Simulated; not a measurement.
YCuAs2: results and run times by method

The system is a crystal of composition YCuAs2. A relaxation of cell and atoms at the r²SCAN level (8 atoms, 8×8×4 k mesh) needed 3.2 min, on 2 threads of an Intel Xeon Platinum 8259CL (Cascade Lake).

Starting cell: 8 atoms, space group P4/nmm, edges of 3.888, 3.888 and 9.881 Å, angles of 90°, 18.67 Å³ per atom. Relaxations of cell and atoms, run with an electronic-structure code. Settings: an 8×8×4 k mesh; no spin polarisation.

Method  Basis                         Relaxed volume (Å³/atom)  Gap (eV)  Wall time  Hardware
PBE     PAW (an earlier set), 420 eV  18.93                     none      51 s       2 threads, Intel Xeon Platinum 8488C (Sapphire Rapids)
PBEsol  PAW (an earlier set), 420 eV  18.08                     none      77 s       2 threads, Intel Xeon Platinum 8488C (Sapphire Rapids)
r²SCAN  PAW (an earlier set), 500 eV  18.72                     none      3.2 min    2 threads, Intel Xeon Platinum 8259CL (Cascade Lake)

No ratio to PBE is drawn for r²SCAN, since the runs differ in hardware and settings.

The r²SCAN run was launched with:
    dft run input.yaml --threads 2 --pin off --max-ram 5632MiB --backend cpu --events-out ev --progress --plain --runs-dir out

Times are wall-clock times, each measured once on a host shared with other jobs, which makes it rough. The times of the program are those of a development build of December 2026. Results belong to these settings; their convergence is not shown here.
